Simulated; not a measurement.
# How long does CCSD(T) take for LiAlBH3O2?

LiAlBH3O2 (SMILES [Li][O][AlH][O]B) has 8 atoms, and is taken here as neutral and with spin multiplicity 1. A run at the CCSD(T)/def2-TZVP level (162 basis functions) took 33 s, on 2 threads of an Arm Neoverse V1. Every run below took under a minute.

Neighbour distances include: Al–O 1.67 to 1.73 Å, B–O 1.33 Å, Li–O 1.63 Å, Al–H 1.58 Å. Single points, run with an electronic-structure code. Each run used 2 threads of an Arm Neoverse V1.

| Method | Basis | Energy (hartree) | Correlation energy (hartree) | HOMO–LUMO gap (eV) | Dipole (D) | Wall time | Notes |
| --- | --- | --- | --- | --- | --- | --- | --- |
| PBE0 | def2-TZVPD (204 functions) | −426.97765 | – | 5.73 | 7.85 | 5.7 s | also forces |
| CCSD(T) | def2-TZVP (162 functions) | −426.53146 | −0.73460 | – | – | 33 s | 8 frozen orbitals |

No cost ratio is given, since the runs differ in settings.

Another geometry was used too. Neighbour distances include: Al–O 1.64 to 1.68 Å, B–O 1.32 Å, Li–O 1.59 Å, Al–H 1.51 Å. Single point, computed with an electronic-structure code. Settings: def2-SVP (84 functions); no search from other starts. r²SCAN-D4 took 1.5 s on 2 threads of an Arm Neoverse V1. Result: energy −426.88308 hartree.

The CCSD(T)/def2-TZVP run was launched with `dft run input.yaml --threads 2 --pin off --max-ram 4350MiB --events-out events.jsonl --progress --plain --runs-dir runs`.

Each time is the wall time of a single run on a shared host, where other jobs can slow it. The program was a development build of December 2026, and later builds may differ in speed. Unless noted, its times include a search for a lower state from other starts. The results hold for the settings shown, and need not be converged.
